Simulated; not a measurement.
# Si2PH7 at 2 levels of theory: results, times and hardware

Si2PH7 (SMILES [SiH2-][PH2+][SiH3]) has 10 atoms, and is taken here as neutral and with spin multiplicity 1. A run at the r²SCAN-D4/def2-SVP level (89 basis functions) needed 1.1 s, on 2 threads of an Arm Neoverse V2. Every run below took under ten seconds.

Neighbour distances: Si–P 2.24 to 2.30 Å, P–H 1.39 to 1.42 Å, Si–H 1.46 to 1.49 Å. Single points, run with an electronic-structure code. Hardware for each run: 2 threads of an Arm Neoverse V2.

| Method | Basis | Energy (hartree) | Wall time | Notes |
| --- | --- | --- | --- | --- |
| r²SCAN-D4 | def2-SVP (89 functions) | −924.09962 | 1.1 s | no search from other starts |
| HF | STO-3G (34 functions) | −912.10504 | 0.10 s |  |

No ratio is drawn from the two times, since the runs differ in settings.

The r²SCAN-D4/def2-SVP run was launched with `dft run input.yaml --threads 2 --pin off --max-ram 4350MiB --events-out events.jsonl --progress --plain --runs-dir runs`.

Times are wall-clock times, each measured once on a shared host, where other jobs can slow it. The times of the program are those of a development build of December 2026. Unless noted, its times include a search for a lower state from other starts. Results belong to these settings; their convergence is not shown here.
